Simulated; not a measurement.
# Timings for C14H10: PBE, B3LYP and more

C14H10 has 24 atoms, and is taken here with a charge of +2 and with spin multiplicity 3, which need not be its ground state. A run at the B3LYP/def2-TZVP level (494 basis functions) finished in 3.0 min, on 4 threads of an Intel Xeon 6975P-C (Granite Rapids). Every run below took under ten minutes.

Neighbour distances: C–C 1.40 to 1.45 Å, C–H 1.09 Å. Single points, computed with an electronic-structure code. Settings: def2-TZVP (494 functions); unrestricted. Hardware for each run: 4 threads of an Intel Xeon 6975P-C (Granite Rapids).

| Method | Energy (hartree) | Wall time |
| --- | --- | --- |
| LDA | −534.02010 | 52 s |
| PBE | −538.29255 | 98 s |
| r²SCAN | −538.68204 | 52 s |
| HF | −535.53880 | 7.2 min |
| B3LYP | −538.99412 | 3.0 min |
| PBE0 | −538.33713 | 3.6 min |
| ωB97X-V | −538.82310 | 3.8 min |

No ratio to PBE is drawn for the higher levels, because of searches for a lower state. ⟨S²⟩ of the unrestricted determinant reaches 2.62, against 2.00 for a pure spin state.

The B3LYP run was launched with `dft run input.yaml --threads 4 --pin off --max-ram 10240MiB --backend cpu --events-out ev --progress --plain --runs-dir out`.

Times are wall-clock times, each measured once on a host shared with other jobs, which makes it rough. The program was a development build of December 2026, and later builds may differ in speed. Unless noted, its times include a search for a lower state from other starts. The results hold for the settings shown, and need not be converged.
